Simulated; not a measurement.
# CFInSi at 3 levels of theory: results, times and hardware

CFInSi (SMILES F[C]1=[Si+][In]1) has 4 atoms, and is taken here with a charge of +1 and with spin multiplicity 2. A run at the CCSD(T)/def2-SVP level (72 basis functions) needed 32 s, on 1 thread of an Intel Xeon Platinum 8259CL (Cascade Lake). Every run below took under five minutes.

Neighbour distances: In–Si 2.80 Å, In–C 2.65 Å, Si–C 1.72 Å, C–F 1.26 Å. Single points, computed with an electronic-structure code. Settings: unrestricted; core potential. Hardware for each run: 1 thread of an Intel Xeon Platinum 8259CL (Cascade Lake).
- PBE0 (def2-TZVPD, 176 functions; also forces): 35 s; energy −617.02253 hartree
- MP2 (def2-TZVPP, 154 functions; 11 frozen orbitals): 97 s; energy −615.89196 hartree, correlation energy −0.71136 hartree
- CCSD(T) (def2-SVP, 72 functions; 11 frozen orbitals): 32 s; energy −615.37854 hartree, correlation energy −0.47909 hartree

No ratio to PBE0/def2-TZVPD is drawn for MP2/def2-TZVPP or CCSD(T)/def2-SVP, since the runs differ in settings. ⟨S²⟩ of the unrestricted determinant reaches 1.20, against 0.75 for a pure spin state. The T1 diagnostic reaches 0.048, so coupled cluster is less dependable here than usual.

The CCSD(T)/def2-SVP run was launched with `dft run input.yaml --threads 1 --pin off --max-ram 2610MiB --events-out events.jsonl --progress --plain --runs-dir runs`.

Times are wall-clock times, each measured once on a shared host, where other jobs can slow it. The program was a development build of December 2026, and later builds may differ in speed. Unless noted, its times include a search for a lower state from other starts. The results hold for the settings shown, and need not be converged.
